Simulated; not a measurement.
# What PBE and MP2 cost for C2H8N2

C2H8N2 has 12 atoms, and is taken here with a charge of +1 and with spin multiplicity 2. A run at the MP2/def2-QZVPP level (464 basis functions) needed 2.0 min, on 4 threads of an Arm Neoverse N1.

Neighbour distances: C–N 1.45 Å, C–C 1.53 Å, N–H 1.01 Å, C–H 1.10 Å. Single points, run with an electronic-structure code. Settings: unrestricted. Hardware for each run: 4 threads of an Arm Neoverse N1.

| Method | Basis | Energy (hartree) | Correlation energy (hartree) | Wall time | Notes |
| --- | --- | --- | --- | --- | --- |
| PBE-D4 | def2-TZVPP | −190.05567 | – | 4.6 s |  |
| r²SCAN-D4 | def2-TZVPP | −190.18045 | – | 9.7 s |  |
| B3LYP-D4 | def2-TZVPP | −190.30102 | – | 6.5 s |  |
| PBE0-D4 | def2-TZVPP | −190.06283 | – | 6.1 s |  |
| ωB97M-V | def2-TZVPP | −190.17384 | – | 19 s |  |
| B2PLYP | def2-TZVPP | −190.11367 | – | 16 s | 4 frozen orbitals |
| MP2 | def2-QZVPP (464 functions) | −189.84922 | −0.78630 | 2.0 min | 4 frozen orbitals |
| CCSD(T) | def2-TZVPP | −189.87941 | −0.82548 | 43 min | 4 frozen orbitals |

No ratio to PBE-D4/def2-TZVPP is drawn for the higher levels, because of different settings or searches for a lower state. The T1 diagnostic reaches 0.068, so coupled cluster is less dependable here than usual.

Another geometry was used too. Neighbour distances: C–N 1.45 Å, C–C 1.52 Å, N–H 1.01 Å, C–H 1.09 to 1.10 Å. Single point, run with an electronic-structure code. Settings: 6-31G* (76 functions); unrestricted. RPA@PBE (4 frozen orbitals) took 5.4 s on 1 thread of an Intel Xeon Platinum 8488C (Sapphire Rapids). Result: energy −189.88330 hartree, correlation energy −0.97778 hartree.

The MP2/def2-QZVPP run was launched with `dft run input.yaml --threads 4 --pin off --max-ram 10240MiB --backend cpu --events-out ev --progress --plain --runs-dir out`.

Times are wall-clock times, each measured once on a shared host, where other jobs can slow it. The program was a development build of December 2026, and later builds may differ in speed. Unless noted, its times include a search for a lower state from other starts. The results hold for the settings shown, and need not be converged.
